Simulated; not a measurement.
# How long does CCSD(T) take for C3H10BPSi?

C3H10BPSi (SMILES BP[SiH2]CC=C) has 16 atoms, and is taken here as neutral and with spin multiplicity 1. A run at the CCSD(T)/def2-SVP level (142 basis functions) took 15 s, on 4 threads of an Arm Neoverse V2. Every run below took under a minute.

Neighbour distances include: Si–P 2.26 Å, Si–C 1.91 Å, B–P 1.85 Å, C–C 1.35 to 1.50 Å. Single points, computed with an electronic-structure code. Each one ran with 4 threads of an Arm Neoverse V2.
- MP2 (def2-TZVPP, 348 functions; 14 frozen orbitals): 6.9 s; energy −774.70702 hartree, correlation energy −0.88196 hartree
- CCSD(T) (def2-SVP, 142 functions; 14 frozen orbitals): 15 s; energy −774.27904 hartree, correlation energy −0.82969 hartree

No ratio is drawn from the two times, since the runs differ in settings.

Another geometry was used too. Neighbour distances include: Si–P 2.23 Å, Si–C 1.91 Å, B–P 1.83 Å, C–C 1.32 to 1.49 Å. Single point, run with an electronic-structure code. Settings: def2-SVP (142 functions); no search from other starts. r²SCAN-D4 took 1.7 s on 4 threads of an Arm Neoverse V2. Result: energy −775.54363 hartree.

The CCSD(T)/def2-SVP run was launched with `dft run input.yaml --threads 4 --pin off --max-ram 7830MiB --events-out events.jsonl --progress --plain --runs-dir runs`.

Times are wall-clock times, each measured once on a shared host, where other jobs can slow it. The times of the program are those of a development build of December 2026. Unless noted, its times include a search for a lower state from other starts. Results belong to these settings; their convergence is not shown here.
